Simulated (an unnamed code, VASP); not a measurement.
# What r²SCAN cost for BiOCl

The system is a crystal of composition BiOCl. A relaxation of cell and atoms at the r²SCAN+rVV10 level (6 atoms, 12×12×2 k mesh) needed 76 s in the unnamed code, on 2 threads of an Arm Neoverse V2.

Starting cell: 6 atoms, space group P6_3mc, edges of 3.758, 3.758 and 10.598 Å, angles of 90°, 90° and 120°, 21.61 Å³ per atom. Relaxation of cell and atoms, computed with the unnamed code. Settings: plane waves to 500 eV with PAW; a 12×12×2 k mesh; no spin polarisation. r²SCAN+rVV10 took 76 s on 2 threads of an Arm Neoverse V2. Result: relaxed volume 20.72 Å³/atom, gap 2.26 eV.

The cell is the same as at the start above. Single point with forces and stress, computed with VASP 6.6.1. Settings: plane waves to 600 eV with PAW (Bi_d, Cl, O); a 9×9×2 k mesh; no spin polarisation; PBEsol. Result: gap 2.14 eV, pressure 0.1 GPa, largest force 0.022 eV/Å.

The r²SCAN+rVV10 run was launched with `dft run input.yaml --threads 2 --pin off --max-ram 2211MiB --backend cpu --events-out ev --progress --plain --runs-dir out`.

Times are wall-clock times, each measured once on a host shared with other jobs, which makes it rough. The unnamed code was a development build of December 2026, and later builds may differ in speed. Gaps are read on the k mesh, which can miss the band edges. Results belong to these settings; their convergence is not shown here.
